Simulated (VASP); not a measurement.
# What PBE and r²SCAN cost for NpTeO

The system is a crystal of composition NpTeO. A run at the r²SCAN level (6 atoms, 8×8×4 k mesh) needed 32 min in VASP, with 4 MPI ranks on an Intel Xeon Platinum 8259CL (Cascade Lake).

Cell: 6 atoms, space group P4/nmm, edges of 3.927, 3.927 and 8.680 Å, angles of 90°, 22.31 Å³ per atom. Single point with forces, stress, populations and fields on a grid, computed with VASP 6.6.1. Settings: plane waves to 600 eV with PAW (Np, O, Te); a 6×6×4 k mesh; spin-polarised. PBE took 13 min with 1 MPI rank on an AMD EPYC 7R13 (Zen 3). Result: no gap, pressure −0.7 GPa, largest force 0.037 eV/Å, net moment 6.03 μB.

A busy host probably lengthened the run of PBE.

Another cell: 6 atoms, edges of 3.896, 3.920 and 9.632 Å, angles of 90°, 24.52 Å³ per atom. Single point with forces, stress and populations, run with VASP 6.6.1. Settings: plane waves to 800 eV with PAW (Np, O, Te); an 8×8×4 k mesh; spin-polarised. r²SCAN took 32 min with 4 MPI ranks on an Intel Xeon Platinum 8259CL (Cascade Lake). Result: gap 0.08 eV, pressure −0.9 GPa, largest force 0.208 eV/Å, net moment 6.00 μB.

The time of r²SCAN includes a first step with PBE, which took 13 min.

Each step of the r²SCAN run was launched with `mpirun -np 4 vasp_std > vasp.out`.

Each time is the wall time of a single run on a host shared with other jobs, which makes it rough. Gaps are read on the k mesh, which can miss the band edges. Some runs may not have reached the lowest state. The results hold for the settings shown, and need not be converged.
